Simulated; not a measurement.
# HSeS at 2 levels of theory: results, times and hardware

HSeS (SMILES [S][SeH]) has 3 atoms, and is taken here as neutral and with spin multiplicity 2. A geometry optimisation at the B3LYP-D4/def2-TZVP level (91 basis functions) took 10 s, on 1 thread of an Intel Xeon 6975P-C (Granite Rapids).

Neighbour distances at the start: Se–S 2.12 Å, Se–H 1.51 Å. Geometry optimisations, run with an electronic-structure code. Settings: def2-TZVP (91 functions); unrestricted.

| Method | Energy (hartree) | Dipole (D) | Wall time | Hardware |
| --- | --- | --- | --- | --- |
| HF | −2797.96047 | 1.29 | 31 s | 1 thread, Arm Neoverse N1 |
| B3LYP-D4 | −2800.39987 | 1.76 | 10 s | 1 thread, Intel Xeon 6975P-C (Granite Rapids) |

No ratio is drawn from the two times, since the runs differ in hardware.

The B3LYP-D4 run was launched with `dft run input.yaml --threads 1 --pin off --max-ram 2560MiB --backend cpu --events-out ev --progress --plain --runs-dir out`.

Each time is the wall time of a single run on a shared host, where other jobs can slow it. The program was a development build of December 2026, and later builds may differ in speed. Unless noted, its times include a search for a lower state from other starts. Results belong to these settings; their convergence is not shown here.
